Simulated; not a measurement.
# Timings for C4H5BN2O: r²SCAN, CCSD(T) and more

C4H5BN2O (SMILES Bn1ccnc1C=O) has 13 atoms, and is taken here as neutral and with spin multiplicity 1. A run at the CCSD(T)/def2-SVP level (137 basis functions) finished in 16 s, on 2 threads of an Intel Xeon 6975P-C (Granite Rapids).

Neighbour distances include: C–O 1.20 Å, C–N 1.31 to 1.39 Å, C–C 1.37 to 1.47 Å, B–N 1.44 Å. Single points, run with an electronic-structure code. Hardware for each run: 2 threads of an Intel Xeon 6975P-C (Granite Rapids).
- MP2 (def2-TZVPP, 318 functions; 8 frozen orbitals): 9.9 s; energy −364.31236 hartree, correlation energy −1.34463 hartree
- CCSD(T) (def2-SVP, 137 functions; 8 frozen orbitals): 16 s; energy −363.73583 hartree, correlation energy −1.18015 hartree

No ratio is drawn from the two times, since the runs differ in settings.

Another geometry was used too. Neighbour distances include: C–O 1.20 Å, C–N 1.31 to 1.39 Å, C–C 1.37 to 1.45 Å, B–N 1.42 Å. Single point, run with an electronic-structure code. Settings: def2-SVP (137 functions); no search from other starts. r²SCAN-D4 took 1.4 s on 2 threads of an Intel Xeon 6975P-C (Granite Rapids). Result: energy −364.53494 hartree, HOMO–LUMO gap 2.99 eV.

The CCSD(T)/def2-SVP run was launched with `dft run input.yaml --threads 2 --pin off --max-ram 5220MiB --events-out events.jsonl --progress --plain --runs-dir runs`.

Times are wall-clock times, each measured once on a host shared with other jobs, which makes it rough. The times of the program are those of a development build of December 2026. Unless noted, its times include a search for a lower state from other starts. Results belong to these settings; their convergence is not shown here.
